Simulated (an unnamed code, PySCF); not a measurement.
# How long does CCSD(T) take for C5H12?

C5H12 has 17 atoms, and is taken here with a charge of +1 and with spin multiplicity 2. A run at the CCSD(T)/def2-TZVPP level (323 basis functions) took 37 s in the unnamed code, on one NVIDIA H100 GPU and 2 threads of an AMD EPYC 7R13 (Zen 3).

Neighbour distances: C–C 1.52 to 1.53 Å, C–H 1.09 to 1.10 Å. Single points, run with the unnamed code. Settings: unrestricted. Each run used one NVIDIA H100 GPU and 2 threads of an AMD EPYC 7R13 (Zen 3).

| Method | Basis | Energy (hartree) | Correlation energy (hartree) | Wall time | Notes |
| --- | --- | --- | --- | --- | --- |
| PBE-D4 | def2-TZVPP (323 functions) | −197.17493 | – | 20 s |  |
| r²SCAN-D4 | def2-TZVPP (323 functions) | −197.32508 | – | 24 s |  |
| B3LYP-D4 | def2-TZVPP (323 functions) | −197.47213 | – | 20 s |  |
| PBE0-D4 | def2-TZVPP (323 functions) | −197.20188 | – | 15 s |  |
| ωB97M-V | def2-TZVPP (323 functions) | −197.30604 | – | 22 s |  |
| B2PLYP | def2-TZVPP (323 functions) | −197.23749 | – | 19 s | 5 frozen orbitals |
| MP2 | def2-QZVPP (645 functions) | −196.94374 | −0.91306 | 35 s | 5 frozen orbitals |
| CCSD(T) | def2-TZVPP (323 functions) | −196.98454 | −0.96379 | 37 s | 5 frozen orbitals |

No ratio to PBE-D4/def2-TZVPP is drawn for the higher levels, because of different settings or searches for a lower state.

Neighbour distances: C–C 1.52 to 1.53 Å, C–H 1.09 to 1.10 Å. Single points, computed with PySCF 2.14.0. Settings: 6-31G* (94 functions); unrestricted. Each run used 1 thread of an Arm Neoverse V2.

| Method | Energy (hartree) | Notes |
| --- | --- | --- |
| PBE | −197.08527 |  |
| r²SCAN | −197.23807 |  |
| B3LYP | −197.37596 |  |
| B2PLYP | −197.09262 | 5 frozen orbitals |

The CCSD(T)/def2-TZVPP run was launched with `dft run in.yaml --threads 2 --pin off --events-out ev --progress --plain --max-ram 32768MiB --backend cuda --devices 0, --max-vram 18GiB`.

Each time is the wall time of a single run on a host shared with other jobs, which makes it rough. Other jobs may have used the GPU too. The times of the unnamed code are those of a development build of December 2026. Unless noted, its times include a search for a lower state from other starts. The results hold for the settings shown, and need not be converged.
